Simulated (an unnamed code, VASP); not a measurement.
# Timings for PbSnO2: r²SCAN

The system is a crystal of composition PbSnO2. A relaxation of cell and atoms at the r²SCAN+rVV10 level (4 atoms, 8×8×8 k mesh) finished in 2.0 min in the unnamed code, on 2 threads of an Arm Neoverse V2.

Starting cell: 4 atoms, space group R3m, edges of 6.373 Å, angles of 34.1°, 18.14 Å³ per atom. Relaxation of cell and atoms, computed with the unnamed code. Further output: fields on a grid. Settings: plane waves to 500 eV with PAW; an 8×8×8 k mesh; no spin polarisation. r²SCAN+rVV10 took 2.0 min on 2 threads of an Arm Neoverse V2. Result: relaxed volume 18.07 Å³/atom, gap 1.58 eV.

Another cell: 8 atoms, space group Cm, edges of 6.346, 12.777 and 6.388 Å, angles of 34.4°, 33.9° and 33.9°, 18.13 Å³ per atom. Single point with forces and stress, run with VASP 6.6.1. Settings: plane waves to 600 eV with PAW (O, Pb_d, Sn_d); a 6×4×6 k mesh; no spin polarisation; PBEsol. Result: gap 1.21 eV, pressure 0.1 GPa, largest force 0.048 eV/Å.

The r²SCAN+rVV10 run was launched with `dft run input.yaml --threads 2 --pin off --max-ram 2211MiB --backend cpu --events-out ev --progress --plain --runs-dir out`.

Times are wall-clock times, each measured once on a host shared with other jobs, which makes it rough. The unnamed code was a development build of December 2026, and later builds may differ in speed. Gaps are read on the k mesh, which can miss the band edges. The results hold for the settings shown, and need not be converged.
